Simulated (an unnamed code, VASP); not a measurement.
# How long does HSE06 take for HfTeO?

The system is a slab of composition HfTeO. A run at the HSE06 level (3 atoms, 6×6×1 k mesh) took 6.3 min in the unnamed code, on 4 threads of an Intel Xeon at 2.5 GHz (Skylake/Cascade Lake).

Cell: 3 atoms, edges of 3.546, 3.546 and 30.314 Å, angles of 90°, 90° and 120°. Single points with forces and stress, run with the unnamed code. Settings: no spin polarisation.

| Method | Basis | k mesh | Gap (eV) | Largest force (eV/Å) | Wall time | Hardware | Notes |
| --- | --- | --- | --- | --- | --- | --- | --- |
| PBE | PAW, 420 eV | 6×6×1 | 0.02 | 0.418 | 4.5 s | 4 threads, Arm Neoverse N1 |  |
| r²SCAN | PAW, 500 eV | 12×12×1 | 0.20 | 0.001 | 36 s | 4 threads, Intel Xeon at 2.5 GHz (Skylake/Cascade Lake) | also bands on a path and fields on a grid |
| HSE06 | PAW, 420 eV | 6×6×1 | 0.51 | 0.129 | 6.3 min | 4 threads, Intel Xeon at 2.5 GHz (Skylake/Cascade Lake) | also bands on a path |
| PBE0 | PAW, 420 eV | 6×6×1 | 1.15 | 0.143 | 87 s | 1 × NVIDIA H100 + 2 threads, AMD EPYC 7R13 (Zen 3) | also bands on a path |

No ratio to PBE is drawn for r²SCAN, HSE06 or PBE0, since the runs differ in hardware and settings. From PBE to HSE06 the gap goes from 0.02 to 0.51 eV.

The cell is the same as above. Single points with forces and stress, run with VASP 6.6.1. Settings: a 6×6×1 k mesh; no spin polarisation. Each one ran with 1 MPI rank on an Intel Xeon.

| Method | Basis | Gap (eV) | Largest force (eV/Å) | Notes |
| --- | --- | --- | --- | --- |
| PBE | PAW (Hf_pv, O, Te), 520 eV | 0.02 | 0.380 | also fields on a grid |
| r²SCAN | PAW (Hf_pv, O, Te), 580 eV | 0.18 | 0.150 |  |
| HSE06 | PAW (Hf_pv, O, Te), 520 eV | 0.51 | 0.275 |  |

From PBE to HSE06 the gap goes from 0.02 to 0.51 eV.

The starting cell is the same as above. Relaxation of the atoms and part of the cell, computed with the unnamed code. Further output: fields on a grid. Settings: plane waves to 420 eV with PAW; a 6×6×1 k mesh; no spin polarisation. HSE06 took 2.6 min on one NVIDIA H100 GPU and 2 threads of an AMD EPYC 7R13 (Zen 3). Result: gap 0.55 eV.

Another structure of this composition, at the start: 3 atoms, edges of 3.445, 3.445 and 30.799 Å, angles of 90°, 90° and 120°. Relaxations of the atoms and part of the cell, computed with the unnamed code. Settings: a 12×12×1 k mesh; no spin polarisation. Each run used 4 threads of an Arm Neoverse V1.

| Method | Basis | Gap (eV) | Wall time |
| --- | --- | --- | --- |
| PBEsol | PAW, 420 eV | none | 40 s |
| r²SCAN | PAW, 500 eV | none | 64 s |

No ratio is drawn from the two times, since the runs differ in settings.

The HSE06 (unnamed code, single point) run was launched with `dft run input.yaml --threads 4 --pin off --max-ram 5529MiB --backend cpu --events-out ev --progress --plain --runs-dir out`.

Times are wall-clock times, each measured once on a host shared with other jobs, which makes it rough. Other jobs may have used the GPU too. The unnamed code was a development build of December 2026, and later builds may differ in speed. Gaps lie between the cell's highest filled and lowest empty level on the k mesh. Results belong to these settings; their convergence is not shown here.
